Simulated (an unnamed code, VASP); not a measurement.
# What r²SCAN cost for Rb2NaH3

The system is a crystal of composition Rb2NaH3. A relaxation of cell and atoms at the r²SCAN+rVV10 level (6 atoms, 6×6×6 k mesh) took 18 min in VASP, with 1 MPI rank on an AMD EPYC (Zen 5).

Starting cell: 6 atoms, space group R-3m, edges of 5.139 Å, angles of 80.2°, 21.73 Å³ per atom. Relaxation of cell and atoms, computed with VASP 6.6.1. Settings: plane waves to 550 eV with PAW (H, Na_pv, Rb_sv); a 6×6×6 k mesh; no spin polarisation. r²SCAN+rVV10 took 18 min with 1 MPI rank on an AMD EPYC (Zen 5). Result: relaxed volume 21.86 Å³/atom, gap 2.79 eV.

The time of r²SCAN+rVV10 includes a first relaxation with PBE, which took 4.6 min.

Starting cell: 6 atoms, space group P1, edges of 5.146, 5.166 and 5.214 Å, angles of 80.5°, 79.9° and 80.3°, 22.20 Å³ per atom. Relaxation of cell and atoms, computed with the unnamed code. Further output: fields on a grid. Settings: plane waves to 420 eV with PAW; a 4×4×4 k mesh; no spin polarisation; PBEsol. Result: relaxed volume 22.89 Å³/atom, gap 2.58 eV.

Each step of the r²SCAN+rVV10 run was launched with `mpirun -np 1 vasp_std > vasp.out`.

Each time is the wall time of a single run on a shared host, where other jobs can slow it. The unnamed code was a development build of December 2026. Gaps are read on the k mesh, which can miss the band edges. Results belong to these settings; their convergence is not shown here.
